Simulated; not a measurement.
The cost of calculations on GeSiO4

The system is a crystal of composition GeSiO4. A run at the HSE06 level (12 atoms, 4×4×4 k mesh) finished in 71 s, on one NVIDIA H100 GPU and 2 threads of an AMD EPYC 7R13 (Zen 3). Every run below took under five minutes.

Cell: 12 atoms, space group P2/c, edges of 4.619, 4.198 and 5.180 Å, angles of 90°, 90° and 91.2°, 8.37 Å³ per atom. Single points with forces, stress and bands on a path, computed with an electronic-structure code. Settings: no spin polarisation. Each one ran with one NVIDIA H100 GPU and 2 threads of an AMD EPYC 7R13 (Zen 3).

Method  Basis        k mesh  Gap (eV)  Pressure (GPa)  Largest force (eV/Å)  Wall time  Notes
PBE     PAW, 420 eV  6×6×6   3.51      10.5            0.216                 10 s
r²SCAN  PAW, 500 eV  6×6×6   4.28      0.0             0.001                 9.6 s      also fields on a grid
HSE06   PAW, 420 eV  4×4×4   5.47      −1.7            0.080                 71 s       also fields on a grid
PBE0    PAW, 420 eV  4×4×4   6.22      −1.8            0.078                 73 s

No ratio to PBE is drawn for r²SCAN, HSE06 or PBE0, since the runs differ in settings.

Starting cell: 12 atoms, space group P2/c, edges of 4.672, 4.252 and 5.247 Å, angles of 90°, 90° and 91.4°, 8.68 Å³ per atom. Relaxation of cell and atoms, computed with an electronic-structure code. Further output: fields on a grid. Settings: plane waves to 500 eV with PAW; a 6×6×4 k mesh; no spin polarisation. r²SCAN took 16 s on one NVIDIA H100 GPU and 2 threads of an AMD EPYC 7R13 (Zen 3). Result: relaxed volume 8.37 Å³/atom, gap 4.28 eV.

Each time is the wall time of a single run on a host shared with other jobs, which makes it rough. Other jobs may have used the GPU too. The program was a development build of December 2026, and later builds may differ in speed. Gaps are read on the k mesh, which can miss the band edges. The results hold for the settings shown, and need not be converged.
